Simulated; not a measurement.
# How long does CCSD(T) take for AlSnSiH4?

AlSnSiH4 has 7 atoms, and is taken here as neutral and with spin multiplicity 2. A run at the CCSD(T)/def2-SVP level (82 basis functions) took 24 s, on 1 thread of an Intel Xeon Platinum 8488C (Sapphire Rapids). Every run below took under a minute.

Neighbour distances: Al–Sn 2.60 Å, Al–Si 2.50 Å, Sn–H 1.99 Å, Si–H 1.50 to 1.51 Å. Single points, computed with an electronic-structure code. Settings: unrestricted; core potential. Hardware for each run: 1 thread of an Intel Xeon Platinum 8488C (Sapphire Rapids).

| Method | Basis | Energy (hartree) | Correlation energy (hartree) | Dipole (D) | Wall time | Notes |
| --- | --- | --- | --- | --- | --- | --- |
| PBE0 | def2-TZVPD (178 functions) | −748.37812 | – | 0.71 | 19 s | also forces |
| MP2 | def2-TZVPP (190 functions) | −747.01792 | −0.50235 | – | 21 s | 14 frozen orbitals |
| CCSD(T) | def2-SVP (82 functions) | −746.63287 | −0.31119 | – | 24 s | 14 frozen orbitals |

No ratio to PBE0/def2-TZVPD is drawn for MP2/def2-TZVPP or CCSD(T)/def2-SVP, since the runs differ in settings.

Another geometry was used too. Neighbour distances: Al–Sn 2.52 Å, Al–Si 2.46 Å, Sn–H 1.85 Å, Si–H 1.49 Å. Single point, computed with an electronic-structure code. Settings: def2-SVP (82 functions); unrestricted; no search from other starts; core potential. r²SCAN-D4 took 5.1 s on 1 thread of an Intel Xeon Platinum 8488C (Sapphire Rapids). Result: energy −748.43296 hartree.

The CCSD(T)/def2-SVP run was launched with `dft run input.yaml --threads 1 --pin off --max-ram 2610MiB --events-out events.jsonl --progress --plain --runs-dir runs`.

Each time is the wall time of a single run on a shared host, where other jobs can slow it. The times of the program are those of a development build of December 2026. Unless noted, its times include a search for a lower state from other starts. Results belong to these settings; their convergence is not shown here.
